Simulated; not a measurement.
# What HF and r²SCAN cost for GeSiPH4F

GeSiPH4F (SMILES F[SiH]=[GeH][PH2]) has 8 atoms, and is taken here as neutral and with spin multiplicity 1. A run at the r²SCAN-D4/def2-SVP level (102 basis functions) finished in 1.7 s, on 2 threads of an Intel Xeon Platinum 8259CL (Cascade Lake). Every run below took under ten seconds.

Neighbour distances include: Ge–P 2.36 Å, Ge–Si 2.37 Å, Si–F 1.61 Å, Ge–H 1.63 Å. Single points, computed with an electronic-structure code. Each run used 2 threads of an Intel Xeon Platinum 8259CL (Cascade Lake).
- r²SCAN-D4 (def2-SVP, 102 functions; no search from other starts): 1.7 s; energy −2809.44665 hartree, HOMO–LUMO gap 1.73 eV
- HF (STO-3G, 45 functions): 0.34 s; energy −2774.55362 hartree

No ratio is drawn from the two times, since the runs differ in settings.

The r²SCAN-D4/def2-SVP run was launched with `dft run input.yaml --threads 2 --pin off --max-ram 4350MiB --events-out events.jsonl --progress --plain --runs-dir runs`.

Each time is the wall time of a single run on a host shared with other jobs, which makes it rough. The times of the program are those of a development build of December 2026. Unless noted, its times include a search for a lower state from other starts. The results hold for the settings shown, and need not be converged.
